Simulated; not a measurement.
# What r²SCAN and CCSD(T) cost for CH3BeClSi

CH3BeClSi (SMILES [SiH2]=[CH][Be][Cl]) has 7 atoms, and is taken here as neutral and with spin multiplicity 1. A run at the CCSD(T)/def2-TZVP level (142 basis functions) needed 57 s, on 1 thread of an AMD EPYC (Zen 3). Every run below took under a minute.

Neighbour distances include: Be–Cl 1.82 Å, Si–C 1.72 Å, Be–C 1.64 Å, Si–H 1.48 Å. Single points, run with an electronic-structure code. Hardware for each run: 1 thread of an AMD EPYC (Zen 3).
- PBE0 (def2-TZVPD, 175 functions; also forces): 17 s; energy −804.06418 hartree, HOMO–LUMO gap 5.13 eV, dipole 2.53 D
- CCSD(T) (def2-TZVP, 142 functions; 11 frozen orbitals): 57 s; energy −803.34916 hartree, correlation energy −0.59496 hartree

No cost ratio is given, since the runs differ in settings.

Another geometry was used too. Neighbour distances include: Be–Cl 1.79 Å, Si–C 1.77 Å, Be–C 1.66 Å, Si–H 1.46 Å. Single point, run with an electronic-structure code. Settings: def2-SVP (74 functions); no search from other starts. r²SCAN-D4 took 5.4 s on 1 thread of an AMD EPYC (Zen 3). Result: energy −804.00315 hartree.

The CCSD(T)/def2-TZVP run was launched with `dft run input.yaml --threads 1 --pin off --max-ram 2610MiB --events-out events.jsonl --progress --plain --runs-dir runs`.

Times are wall-clock times, each measured once on a host shared with other jobs, which makes it rough. The times of the program are those of a development build of December 2026. Unless noted, its times include a search for a lower state from other starts. The results hold for the settings shown, and need not be converged.
